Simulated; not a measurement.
# How long does CCSD(T) take for CaSiH4O?

CaSiH4O (SMILES [OH+]1[SiH2][CaH-]1) has 7 atoms, and is taken here as neutral and with spin multiplicity 1. A run at the CCSD(T)/def2-TZVPP level (165 basis functions) finished in 38 s, on 2 threads of an Arm Neoverse V1. Every run below took under a minute.

Neighbour distances include: Ca–Si 2.85 Å, Ca–O 2.21 Å, Si–O 1.84 Å, Ca–H 2.03 Å. Single points, computed with an electronic-structure code. Each run used 2 threads of an Arm Neoverse V1.
- PBE0 (def2-TZVPD, 155 functions; also forces): 3.9 s; energy −1044.38060 hartree, HOMO–LUMO gap 4.43 eV, dipole 1.61 D
- CCSD(T) (def2-TZVPP, 165 functions; 11 frozen orbitals): 38 s; energy −1043.59759 hartree, correlation energy −0.65200 hartree

No ratio is drawn from the two times, since the runs differ in settings.

Another geometry was used too. Neighbour distances include: Ca–Si 2.64 Å, Ca–O 2.67 Å, Si–O 1.71 Å, Ca–H 1.81 Å. Single point, computed with an electronic-structure code. Settings: def2-SVP (76 functions); no search from other starts. r²SCAN-D4 took 1.7 s on 2 threads of an Arm Neoverse V1. Result: energy −1044.35125 hartree.

The CCSD(T)/def2-TZVPP run was launched with `dft run input.yaml --threads 2 --pin off --max-ram 4350MiB --events-out events.jsonl --progress --plain --runs-dir runs`.

Times are wall-clock times, each measured once on a shared host, where other jobs can slow it. The program was a development build of December 2026, and later builds may differ in speed. Unless noted, its times include a search for a lower state from other starts. Results belong to these settings; their convergence is not shown here.
